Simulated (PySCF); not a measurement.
C7H8Cl2O: results and run times by method

C7H8Cl2O (SMILES C=CC(C(=O)Cl)=C(Cl)CC) has 18 atoms, and is taken here as neutral and with spin multiplicity 1. An NMR calculation at the PBE0/pcSseg-1 level (224 basis functions) finished in 40 s in PySCF, on 1 thread of an Arm Neoverse V2.

Neighbour distances: C–Cl 1.74 to 1.79 Å, C–O 1.18 Å, C–C 1.34 to 1.53 Å, C–H 1.09 to 1.10 Å. NMR calculations, run with PySCF 2.14.0 (with in-house routines). Settings: pcSseg-1 (224 functions); density fitting. Hardware for each run: 1 thread of an Arm Neoverse V2.

Method  Mean C shielding (ppm)  Mean H shielding (ppm)  HOMO–LUMO gap (eV)  Wall time  Notes
KT2     78.6                    28.00                   3.60                54 s
PBE0    72.8                    27.94                   5.47                40 s       continuum solvent, benzene; also field gradients

No cost ratio is given, since the runs differ in settings.

Times are wall-clock times, each measured once on a shared host, where other jobs can slow it. Results belong to these settings; their convergence is not shown here.
